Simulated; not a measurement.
The cost of calculations on Si24H2O48

The system is a supercell of composition Si24H2O48. A run at the r²SCAN level (74 atoms, 1×1×1 k mesh) needed 22 s, on 4 threads of an Intel Xeon Platinum 8259CL (Cascade Lake). Every run below took under a minute.

Cell: 74 atoms, edges of 9.832, 9.832 and 10.818 Å, angles of 90°, 90° and 120°, 12.24 Å³ per atom. Single points, computed with an electronic-structure code. Settings: a 1×1×1 k mesh; no spin polarisation.

Method      Basis        Gap (eV)  Wall time  Hardware
PBE-D3(BJ)  PAW, 420 eV  5.38      3.5 s      4 threads, Intel Xeon 6975P-C (Granite Rapids)
r²SCAN      PAW, 500 eV  6.01      22 s       4 threads, Intel Xeon Platinum 8259CL (Cascade Lake)

No cost ratio is given, since the runs differ in hardware and settings.

The r²SCAN run was launched with:
    dft run input.yaml --threads 4 --pin off --max-ram 20480MiB --backend cpu --events-out ev --progress --plain --runs-dir out

Each time is the wall time of a single run on a host shared with other jobs, which makes it rough. The program was a development build of December 2026, and later builds may differ in speed. Gaps lie between the cell's highest filled and lowest empty level on the k mesh. The 1×1×1 mesh is coarse, and a denser one would cost more. The results hold for the settings shown, and need not be converged.
